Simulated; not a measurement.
# What PBE and HSE06 cost for Cs2SbF5

The system is a crystal of composition Cs2SbF5. A run at the HSE06 level (16 atoms, 4×4×2 k mesh) needed 3.3 min, on one NVIDIA H100 GPU and 2 threads of an AMD EPYC 7R13 (Zen 3). Every run below took under five minutes.

Cell: 16 atoms, space group Cmcm, edges of 7.894, 7.894 and 7.165 Å, angles of 90°, 90° and 130.2°, 21.30 Å³ per atom. Single points with forces, stress and bands on a path, run with an electronic-structure code. Settings: no spin polarisation. Hardware for each run: one NVIDIA H100 GPU and 2 threads of an AMD EPYC 7R13 (Zen 3).
- PBE (plane waves to 420 eV with PAW; 4×4×4 mesh): 21 s; gap 4.90 eV, pressure 2.7 GPa, largest force 0.552 eV/Å
- r²SCAN (plane waves to 500 eV with PAW; 4×4×4 mesh): 8.8 s; gap 5.39 eV, pressure 0.0 GPa, largest force 0.002 eV/Å
- HSE06 (plane waves to 420 eV with PAW; 4×4×2 mesh): 3.3 min; gap 6.26 eV, pressure 0.7 GPa, largest force 0.313 eV/Å
- PBE0 (plane waves to 420 eV with PAW; 4×4×2 mesh): 2.9 min; gap 7.00 eV, pressure 0.6 GPa, largest force 0.305 eV/Å

No ratio to PBE is drawn for r²SCAN, HSE06 or PBE0, since the runs differ in settings.

Starting cell: 16 atoms, space group Cmcm, edges of 8.408, 8.408 and 7.212 Å, angles of 90°, 90° and 132.2°, 23.59 Å³ per atom. Relaxation of cell and atoms, computed with an electronic-structure code. Settings: plane waves to 500 eV with PAW; a 4×4×4 k mesh; no spin polarisation. r²SCAN took 44 s on one NVIDIA H100 GPU and 2 threads of an AMD EPYC 7R13 (Zen 3). Result: relaxed volume 21.30 Å³/atom, gap 5.39 eV.

Each time is the wall time of a single run on a shared host, where other jobs can slow it. Other jobs may have used the GPU too. The program was a development build of December 2026, and later builds may differ in speed. Gaps are read on the k mesh, which can miss the band edges. The results hold for the settings shown, and need not be converged.
